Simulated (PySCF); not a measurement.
# The cost of calculations on TlOF

TlOF has 3 atoms, and is taken here as neutral and with spin multiplicity 1. A run at the CAM-B3LYP level (54 basis functions) needed 1.4 s in PySCF, on 2 threads of an Arm Neoverse V1, building on an earlier run.

Neighbour distances: Tl–F 1.99 Å, Tl–O 1.89 Å. Single points with forces, run with PySCF 2.14.0. Settings: Tl def2-SVP with ECP60, O def2-SVP, F def2-SVP (54 functions); density fitting; started from an earlier run. Hardware for each run: 2 threads of an Arm Neoverse V1.
- CAM-B3LYP: 1.4 s; energy −347.26825 hartree, HOMO–LUMO gap 7.42 eV, dipole 1.55 D
- TPSSh: 1.4 s; energy −347.30572 hartree, HOMO–LUMO gap 3.59 eV, dipole 1.51 D

No ratio is drawn from the two times, because of a start from an earlier run.

The CAM-B3LYP run was launched with `OMP_NUM_THREADS=2 python run.py`.

Times are wall-clock times, each measured once on a shared host, where other jobs can slow it. The results hold for the settings shown, and need not be converged.
